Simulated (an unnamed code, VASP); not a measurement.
The cost of calculations on Cs2Se

The system is a crystal of composition Cs2Se. A run at the G₀W₀@PBE level (3 atoms, 4×4×4 k mesh) finished in 24 s in the unnamed code, on one NVIDIA H100 GPU and 2 threads of an AMD EPYC 7R13 (Zen 3).

Cell: 3 atoms, space group Fm-3m, edges of 5.970 Å, angles of 60°, 50.15 Å³ per atom. Single points, run with the unnamed code. Settings: no spin polarisation.

Method      Basis        k mesh  Gap (eV)  Pressure (GPa)  Wall time  Hardware                                            Notes
PBE         PAW, 420 eV  6×6×6   1.83      0.3             4.0 s      2 threads, Arm Neoverse N1                          also forces, stress and bands on a path
r²SCAN      PAW, 500 eV  4×4×4   2.16      0.0             4.9 s      2 threads, Arm Neoverse N1                          also forces and stress
HSE06       PAW, 420 eV  4×4×4   2.62      0.1             86 s       2 threads, Arm Neoverse V2                          also forces, stress and bands on a path
PBE0        PAW, 420 eV  4×4×4   3.30      0.0             86 s       2 threads, Arm Neoverse V2                          also forces, stress and bands on a path
G₀W₀@HSE06  PAW, 420 eV  4×4×4   3.59      –               73 s       1 × NVIDIA H100 + 2 threads, AMD EPYC 7R13 (Zen 3)  824 empty bands; screening to 180 eV; contour deformation
G₀W₀@PBE    PAW, 420 eV  4×4×4   3.15      –               24 s       1 × NVIDIA H100 + 2 threads, AMD EPYC 7R13 (Zen 3)  824 empty bands; screening to 180 eV; contour deformation
G₀W₀@PBE0   PAW, 420 eV  4×4×4   3.84      –               71 s       1 × NVIDIA H100 + 2 threads, AMD EPYC 7R13 (Zen 3)  824 empty bands; screening to 180 eV; contour deformation

No ratio to PBE is drawn for the higher levels, since the runs differ in hardware or settings. The 3.59 eV of G₀W₀@HSE06 is a quasiparticle gap; its starting point has 2.62 eV.

The cell is the same as above. Single points, run with VASP 6.6.1. Settings: a 4×4×4 k mesh; no spin polarisation.

Method  Basis                    Gap (eV)  Pressure (GPa)  Hardware                                                 Notes
PBE     PAW (Cs_sv, Se), 520 eV  1.83      0.3             1 MPI rank, Intel Xeon Platinum 8488C (Sapphire Rapids)
r²SCAN  PAW (Cs_sv, Se), 520 eV  2.16      0.1             1 MPI rank, Intel Xeon 6975P-C (Granite Rapids)
HSE06   PAW (Cs_sv, Se), 400 eV  2.62      0.0             1 MPI rank, AMD EPYC 7R13 (Zen 3)                        also fields on a grid

The gap is 0.33 eV wider with r²SCAN than with PBE.

Starting cell: 3 atoms, space group Fm-3m, edges of 6.011 Å, angles of 60°, 51.18 Å³ per atom. Relaxations of cell and atoms, run with the unnamed code. Settings: a 6×6×6 k mesh; no spin polarisation. Each one ran with 2 threads of an Arm Neoverse V2.

Method  Basis        Relaxed volume (Å³/atom)  Gap (eV)  Wall time
LDA     PAW, 420 eV  44.72                     1.72      6.8 s
r²SCAN  PAW, 500 eV  50.15                     2.16      12 s

No cost ratio is given, since the runs differ in settings.

The r²SCAN (unnamed code, relaxation) run was launched with:
    dft run input.yaml --threads 2 --pin off --max-ram 2211MiB --backend cpu --events-out ev --progress --plain --runs-dir out

Times are wall-clock times, each measured once on a host shared with other jobs, which makes it rough. Other jobs may have used the GPU too. The unnamed code was a development build of December 2026, and later builds may differ in speed. Gaps are read on the k mesh, which can miss the band edges. The results hold for the settings shown, and need not be converged.
